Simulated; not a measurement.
TiZn2N2: results and run times by method

The system is a crystal of composition TiZn2N2. A run at the r²SCAN level (5 atoms, 12×12×6 k mesh) needed 26 s, on 1 thread of an AMD EPYC 7R43 (Zen 3).

Cell: 5 atoms, space group P-3m1, edges of 3.032, 3.032 and 7.111 Å, angles of 90°, 90° and 120°, 11.32 Å³ per atom. Single points with forces and stress, run with an electronic-structure code. Settings: a 12×12×6 k mesh; no spin polarisation.

Method  Basis        Gap (eV)  Pressure (GPa)  Largest force (eV/Å)  Wall time  Hardware                                       Notes
PBE     PAW, 420 eV  none      0.0             0.000                 48 s       1 thread, Intel Xeon 6975P-C (Granite Rapids)  also bands on a path, DOS, Bader charges, populations and fields on a grid
r²SCAN  PAW, 500 eV  none      −4.0            0.054                 26 s       1 thread, AMD EPYC 7R43 (Zen 3)

No cost ratio is given, since the runs differ in hardware and settings.

The r²SCAN run was launched with:
    dft run input.yaml --threads 1 --pin off --max-ram 2560MiB --backend cpu --events-out ev --progress --plain --runs-dir out

Each time is the wall time of a single run on a host shared with other jobs, which makes it rough. The times of the program are those of a development build of December 2026. The results hold for the settings shown, and need not be converged.
